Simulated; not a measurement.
Timings for C3H2FSn: r²SCAN, CCSD(T) and more

C3H2FSn has 7 atoms, and is taken here with a charge of +1 and with spin multiplicity 1. A run at the CCSD(T)/def2-SVP level (92 basis functions) finished in 15 s, on 1 thread of an Arm Neoverse V1.

Neighbour distances: Sn–C 2.24 to 2.44 Å, C–F 1.33 Å, C–C 1.31 to 1.37 Å, C–H 1.10 Å. Single points, computed with an electronic-structure code. Settings: core potential. Each one ran with 1 thread of an Arm Neoverse V1.

Method   Basis                       Energy (hartree)  Correlation energy (hartree)  HOMO–LUMO gap (eV)  Wall time  Notes
PBE0     def2-TZVPD (225 functions)  −429.18506        –                             4.28                14 s       also forces
MP2      def2-TZVPP (202 functions)  −428.31916        −0.99803                      –                   9.0 s      8 frozen orbitals
CCSD(T)  def2-SVP (92 functions)     −427.75476        −0.70065                      –                   15 s       8 frozen orbitals

No ratio to PBE0/def2-TZVPD is drawn for MP2/def2-TZVPP or CCSD(T)/def2-SVP, since the runs differ in settings.

Another geometry was used too. Neighbour distances: Sn–C 2.30 to 2.47 Å, C–F 1.34 Å, C–C 1.30 to 1.36 Å, C–H 1.09 Å. Single point, computed with an electronic-structure code. Settings: def2-SVP (92 functions); no search from other starts; core potential. r²SCAN-D4 took 3.3 s on 1 thread of an Arm Neoverse V1. Result: energy −429.11893 hartree.

The CCSD(T)/def2-SVP run was launched with:
    dft run input.yaml --threads 1 --pin off --max-ram 2610MiB --events-out events.jsonl --progress --plain --runs-dir runs

Times are wall-clock times, each measured once on a shared host, where other jobs can slow it. The program was a development build of December 2026, and later builds may differ in speed. Unless noted, its times include a search for a lower state from other starts. Results belong to these settings; their convergence is not shown here.
